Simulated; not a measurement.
Timings for MgGaNH5O: HF and r²SCAN

MgGaNH5O has 9 atoms, and is taken here as neutral and with spin multiplicity 2. A run at the r²SCAN-D4/def2-SVP level (103 basis functions) needed 3.9 s, on 2 threads of an Arm Neoverse V1. Every run below took under ten seconds.

Neighbour distances include: Mg–Ga 2.63 Å, Ga–O 1.97 Å, Ga–N 1.87 Å, Mg–O 1.84 Å. Single points, computed with an electronic-structure code. Settings: unrestricted. Each run used 2 threads of an Arm Neoverse V1.

Method     Basis                     Energy (hartree)  Wall time  Notes
r²SCAN-D4  def2-SVP (103 functions)  −2257.41697       3.9 s      no search from other starts
HF         STO-3G (42 functions)     −2228.63449       1.3 s

No ratio is drawn from the two times, since the runs differ in settings.

The r²SCAN-D4/def2-SVP run was launched with:
    dft run input.yaml --threads 2 --pin off --max-ram 4350MiB --events-out events.jsonl --progress --plain --runs-dir runs

Each time is the wall time of a single run on a shared host, where other jobs can slow it. The program was a development build of December 2026, and later builds may differ in speed. Unless noted, its times include a search for a lower state from other starts. Results belong to these settings; their convergence is not shown here.
